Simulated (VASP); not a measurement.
# Timings for In7SbN8: PBEsol and PBE0

The system is a supercell of composition In7SbN8 with a charge of +2 per cell. A run at the PBE0 level (16 atoms, 2×2×2 shifted k mesh) finished in 11 min in VASP, on one NVIDIA H100 GPU and 4 MPI ranks on an AMD EPYC 7R13 (Zen 3).

Cell: 16 atoms, edges of 7.074, 6.126 and 5.714 Å, angles of 90°, 15.48 Å³ per atom. Single points with forces and stress, run with VASP 6.6.1. Settings: plane waves to 520 eV with PAW (In_d, N, Sb); a 2×2×2 shifted k mesh.

| Method | Largest force (eV/Å) | Wall time | Hardware | Notes |
| --- | --- | --- | --- | --- |
| PBEsol | 2.256 | 3.7 min | 1 MPI rank, Intel Xeon (Emerald Rapids) | spin-polarised; also populations |
| PBE0 | 2.730 | 11 min | 1 × NVIDIA H100 + 4 MPI ranks, AMD EPYC 7R13 (Zen 3) | PRECFOCK = Fast; no spin polarisation |

No ratio is drawn from the two times, since the runs differ in hardware and settings. The forces show that the atoms are well away from equilibrium. The time of PBE0 includes a first step with PBE, which took 1.9 min. A busy host probably lengthened the run of PBE0.

Each step of the PBE0 run was launched with `mpirun -np 4 vasp_std > vasp.out`.

Each time is the wall time of a single run on a host shared with other jobs, which makes it rough. Other jobs may have used the GPU too. The results hold for the settings shown, and need not be converged.
